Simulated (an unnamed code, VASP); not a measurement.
# The cost of calculations on Mo2SeS3

The system is a crystal of composition Mo2SeS3. A relaxation of cell and atoms at the r²SCAN+rVV10 level (6 atoms, 10×10×10 k mesh) needed 5.1 min in the unnamed code, on 2 threads of an Arm Neoverse V1.

Starting cell: 6 atoms, space group Immm, edges of 9.801 Å, angles of 163.2°, 154.9° and 30.3°, 19.17 Å³ per atom. Relaxation of cell and atoms, run with the unnamed code. Settings: plane waves to 500 eV with PAW; a 10×10×10 k mesh; no spin polarisation. r²SCAN+rVV10 took 5.1 min on 2 threads of an Arm Neoverse V1. Result: relaxed volume 19.62 Å³/atom, no gap.

The cell is the same as at the start above. Single point with forces and stress, run with VASP 6.6.1. Settings: plane waves to 500 eV with PAW (Mo_sv, S, Se); an 8×8×8 k mesh; no spin polarisation; PBEsol. Result: no gap, pressure 0.2 GPa, largest force 0.007 eV/Å.

The r²SCAN+rVV10 run was launched with `dft run input.yaml --threads 2 --pin off --max-ram 2211MiB --backend cpu --events-out ev --progress --plain --runs-dir out`.

Times are wall-clock times, each measured once on a shared host, where other jobs can slow it. The times of the unnamed code are those of a development build of December 2026. Results belong to these settings; their convergence is not shown here.
